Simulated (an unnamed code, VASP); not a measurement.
# How long does r²SCAN take for PbSn2Sb4?

The system is a crystal of composition PbSn2Sb4. A relaxation of cell and atoms at the r²SCAN+rVV10 level (7 atoms, 6×6×6 k mesh) needed 95 s in the unnamed code, on 4 threads of an Arm Neoverse V1.

Starting cell: 7 atoms, space group R-3m, edges of 12.891 Å, angles of 19.5°, 29.69 Å³ per atom. Relaxation of cell and atoms, computed with the unnamed code. Further output: fields on a grid. Settings: plane waves to 500 eV with PAW; a 6×6×6 k mesh; no spin polarisation. r²SCAN+rVV10 took 95 s on 4 threads of an Arm Neoverse V1. Result: relaxed volume 30.17 Å³/atom, no gap.

The cell is the same as at the start above. Single point with forces and stress, computed with VASP 6.6.1. Settings: plane waves to 500 eV with PAW (Pb_d, Sb, Sn_d); a 6×6×6 k mesh; no spin polarisation; PBEsol. Result: no gap, pressure 0.1 GPa, largest force 0.040 eV/Å.

The r²SCAN+rVV10 run was launched with `dft run input.yaml --threads 4 --pin off --max-ram 4608MiB --backend cpu --events-out ev --progress --plain --runs-dir out`.

Each time is the wall time of a single run on a host shared with other jobs, which makes it rough. The times of the unnamed code are those of a development build of December 2026. The results hold for the settings shown, and need not be converged.
